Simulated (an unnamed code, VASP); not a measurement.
# MgB35N36: PBEsol and HSE06

The system is a slab of composition MgB35N36. A run at the HSE06 level (72 atoms, 1×1×1 k mesh) needed 2.7 min in the unnamed code, on one NVIDIA H100 GPU and 2 threads of an AMD EPYC 7R13 (Zen 3).

Cell: 72 atoms, edges of 15.022, 15.022 and 15.000 Å, angles of 90°, 90° and 120°. Single point with forces, populations and analysis of states, run with the unnamed code. Settings: plane waves to 420 eV with PAW; a 1×1×1 k mesh; spin-polarised. HSE06 took 2.7 min on one NVIDIA H100 GPU and 2 threads of an AMD EPYC 7R13 (Zen 3). Result: gap 0.57 eV, largest force 0.992 eV/Å, net moment 1.00 μB.

The forces show that the atoms are well away from equilibrium.

The cell is the same as above. Single point with forces, stress, populations and fields on a grid, run with VASP 6.6.1. Settings: plane waves to 520 eV with PAW (B, Mg, N); a 1×1×1 k mesh; spin-polarised. Result: largest force 0.153 eV/Å, net moment 0.99 μB.

A busy host probably lengthened the run of PBEsol.

The HSE06 run was launched with `dft run in.yaml --threads 2 --pin off --max-ram 20900MiB --runs-dir r --events-out ev --progress --plain --backend cuda --devices 0, --max-vram 18GiB`.

Each time is the wall time of a single run on a shared host, where other jobs can slow it. Other jobs may have used the GPU too. The unnamed code was a development build of December 2026, and later builds may differ in speed. With spin, its times can include a search for a lower state. Gaps lie between the cell's highest filled and lowest empty level on the k mesh. The results hold for the settings shown, and need not be converged.
